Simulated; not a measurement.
# Timings for AlSiH6O: PBE, CCSD(T) and more

AlSiH6O has 9 atoms, and is taken here with a charge of +1 and with spin multiplicity 1. A run at the CCSD(T)/def2-TZVPP level (199 basis functions) took 44 s, on 2 threads of an Arm Neoverse V1. Every run below took under a minute.

Neighbour distances include: Al–Si 2.86 Å, Si–O 1.73 Å, Al–O 1.89 Å, Si–H 1.47 to 1.51 Å. Single points, computed with an electronic-structure code. Settings: def2-TZVPP (199 functions). Each one ran with 2 threads of an Arm Neoverse V1.
- PBE-D4: 2.4 s; energy −610.19887 hartree
- r²SCAN-D4: 5.5 s; energy −610.48544 hartree
- B3LYP-D4: 2.8 s; energy −610.64085 hartree
- PBE0-D4: 3.2 s; energy −610.25828 hartree, HOMO–LUMO gap 7.27 eV
- ωB97M-V: 11 s; energy −610.50488 hartree
- CCSD(T) (11 frozen orbitals): 44 s; energy −609.56873 hartree, correlation energy −0.49670 hartree

With matching settings and hardware, r²SCAN-D4 took about 2.3 times as long as PBE-D4, ωB97M-V about 4.7 times and CCSD(T) about 19 times.

The CCSD(T) run was launched with `dft run in.yaml --threads 2 --pin off --events-out ev --progress --plain --max-ram 4352MiB`.

Each time is the wall time of a single run on a shared host, where other jobs can slow it. The times of the program are those of a development build of December 2026. Unless noted, its times include a search for a lower state from other starts. Results belong to these settings; their convergence is not shown here.
